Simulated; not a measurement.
# The cost of calculations on C4H4Se

C4H4Se (SMILES C1=CC[Se]C=1) has 9 atoms, and is taken here as neutral and with spin multiplicity 1. A run at the CCSD(T)/def2-TZVPP level (228 basis functions) finished in 2.2 min, on 4 threads of an AMD EPYC 7B13 (Zen 3). Every run below took under five minutes.

Neighbour distances: C–Se 1.87 to 1.93 Å, C–C 1.36 to 1.49 Å, C–H 1.09 to 1.10 Å. Single points, computed with an electronic-structure code. Each run used 4 threads of an AMD EPYC 7B13 (Zen 3).

| Method | Basis | Energy (hartree) | Correlation energy (hartree) | HOMO–LUMO gap (eV) | Dipole (D) | Wall time | Notes |
| --- | --- | --- | --- | --- | --- | --- | --- |
| PBE-D4 | def2-TZVPP (228 functions) | −2555.76086 | – | 0.73 | 3.06 | 2.4 s | also forces |
| r²SCAN-D4 | def2-TZVPP (228 functions) | −2556.20884 | – | 0.95 | 3.16 | 4.1 s | also forces |
| PBE0-D4 | def2-TZVPP (228 functions) | −2555.84035 | – | 2.57 | – | 3.4 s |  |
| ωB97M-V | def2-TZVPP (228 functions) | −2556.10130 | – | 6.74 | 3.27 | 10 s | also forces |
| ωB97X-V | def2-TZVPP (228 functions) | −2556.03127 | – | 6.85 | – | 7.0 s |  |
| B2PLYP | def2-TZVPP (228 functions) | −2555.78957 | – | – | – | 7.5 s | 13 frozen orbitals |
| MP2 | def2-QZVPP (437 functions) | −2554.85509 | −1.25508 | – | – | 47 s | 13 frozen orbitals |
| CCSD(T) | def2-TZVPP (228 functions) | −2554.52835 | −0.98237 | – | – | 2.2 min | 13 frozen orbitals |

At the same numerical settings on the same kind of machine, r²SCAN-D4/def2-TZVPP took about 1.7 times as long as PBE-D4/def2-TZVPP, and ωB97M-V/def2-TZVPP about 4.2 times. No ratio to PBE-D4/def2-TZVPP is drawn for the other higher levels, since the runs differ in settings.

Neighbour distances at the start: C–Se 1.91 to 1.97 Å, C–C 1.37 to 1.51 Å, C–H 1.10 to 1.12 Å. Geometry optimisations, run with an electronic-structure code.

| Method | Basis | Energy (hartree) | Dipole (D) | Wall time | Hardware |
| --- | --- | --- | --- | --- | --- |
| r²SCAN-D4 | def2-SVP (108 functions) | −2555.74559 | 3.06 | 96 s | 1 thread, Arm Neoverse V1 |
| PBE0-D4 | def2-TZVP (196 functions) | −2555.83892 | 3.20 | 39 s | 4 threads, AMD EPYC 7B13 (Zen 3) |

No cost ratio is given, since the runs differ in hardware and settings.

The CCSD(T)/def2-TZVPP run was launched with `dft run in.yaml --threads 4 --pin off --events-out ev --progress --plain --max-ram 10444MiB`.

Times are wall-clock times, each measured once on a host shared with other jobs, which makes it rough. The program was a development build of December 2026, and later builds may differ in speed. Unless noted, its times include a search for a lower state from other starts. The results hold for the settings shown, and need not be converged.
